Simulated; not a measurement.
# C4H6O at 2 levels of theory: results, times and hardware

C4H6O has 11 atoms, and is taken here with a charge of +1 and with spin multiplicity 2. A run at the PBE0/pcseg-2 level (234 basis functions) finished in 38 s, on 4 threads of an Arm Neoverse V1.

Neighbour distances: C–O 1.40 Å, C–C 1.20 to 1.45 Å, C–H 1.06 to 1.10 Å. Single point with forces, run with an electronic-structure code. Settings: pcseg-2 (234 functions); restricted open-shell. PBEsol-D3(BJ) took 26 s on 4 threads of an Arm Neoverse V1. Result: energy −229.69499 hartree.

Another geometry was used too. Neighbour distances: C–O 1.41 to 1.48 Å, C–C 1.39 to 1.41 Å, C–H 1.03 to 1.12 Å. No bond of normal length joins C4H5O and H, which come within 1.39 Å. The geometry need not be a minimum. Single point with forces, computed with an electronic-structure code. Settings: pcseg-2 (234 functions); unrestricted. PBE0 took 38 s on 4 threads of an Arm Neoverse V1. Result: energy −230.48124 hartree.

The PBE0 run was launched with `dft run in.yaml --threads 4 --pin off --events-out ev --progress --plain --max-ram 10444MiB`.

Each time is the wall time of a single run on a shared host, where other jobs can slow it. The program was a development build of December 2026, and later builds may differ in speed. Unless noted, its times include a search for a lower state from other starts. The results hold for the settings shown, and need not be converged.
